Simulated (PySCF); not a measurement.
# Timings for C3F2NO: BHandHLYP and PBE0

C3F2NO (SMILES N#CC(F)=C([O-])F) has 7 atoms, and is taken here with a charge of −1 and with spin multiplicity 1. An NMR calculation at the PBE0/pcSseg-1 level (119 basis functions) took 6.4 s in PySCF, on 1 thread of an Arm Neoverse V2. Every run below took under ten seconds.

Neighbour distances: C–F 1.40 to 1.44 Å, C–O 1.21 Å, C–N 1.16 Å, C–C 1.38 Å. NMR calculations, computed with PySCF 2.14.0 (with in-house routines). Settings: pcSseg-1 (119 functions); density fitting. Hardware for each run: 1 thread of an Arm Neoverse V2.
- BHandHLYP (continuum solvent, chloroform): 6.0 s; mean C shielding 49.2 ppm, HOMO–LUMO gap 8.43 eV
- PBE0 (also field gradients): 6.4 s; mean C shielding 50.0 ppm, HOMO–LUMO gap 6.05 eV

No cost ratio is given, since the runs differ in settings.

Times are wall-clock times, each measured once on a shared host, where other jobs can slow it. Results belong to these settings; their convergence is not shown here.
